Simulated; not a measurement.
# Timings for C3H5AlBrN: r²SCAN, CCSD(T) and more

C3H5AlBrN has 11 atoms, and is taken here as neutral and with spin multiplicity 1. A run at the CCSD(T)/def2-SVP level (131 basis functions) needed 36 s, on 2 threads of an Arm Neoverse V1. Every run below took under a minute.

Neighbour distances include: Al–Br 2.63 Å, C–Br 2.06 Å, Al–C 1.96 to 1.99 Å, C–N 1.16 Å. Single points, computed with an electronic-structure code. Each run used 2 threads of an Arm Neoverse V1.
- MP2 (def2-TZVPP, 284 functions; 18 frozen orbitals): 14 s; energy −2986.40539 hartree, correlation energy −1.03325 hartree
- CCSD(T) (def2-SVP, 131 functions; 18 frozen orbitals): 36 s; energy −2985.69582 hartree, correlation energy −0.92078 hartree

No cost ratio is given, since the runs differ in settings.

Another geometry was used too. Neighbour distances include: Al–Br 2.48 Å, C–Br 2.03 Å, Al–C 2.01 Å, C–N 1.15 Å. Single point, run with an electronic-structure code. Settings: def2-SVP (131 functions); no search from other starts. r²SCAN-D4 took 3.3 s on 2 threads of an Arm Neoverse V1. Result: energy −2987.99365 hartree, HOMO–LUMO gap 5.18 eV.

The CCSD(T)/def2-SVP run was launched with `dft run input.yaml --threads 2 --pin off --max-ram 5220MiB --events-out events.jsonl --progress --plain --runs-dir runs`.

Times are wall-clock times, each measured once on a host shared with other jobs, which makes it rough. The program was a development build of December 2026, and later builds may differ in speed. Unless noted, its times include a search for a lower state from other starts. Results belong to these settings; their convergence is not shown here.
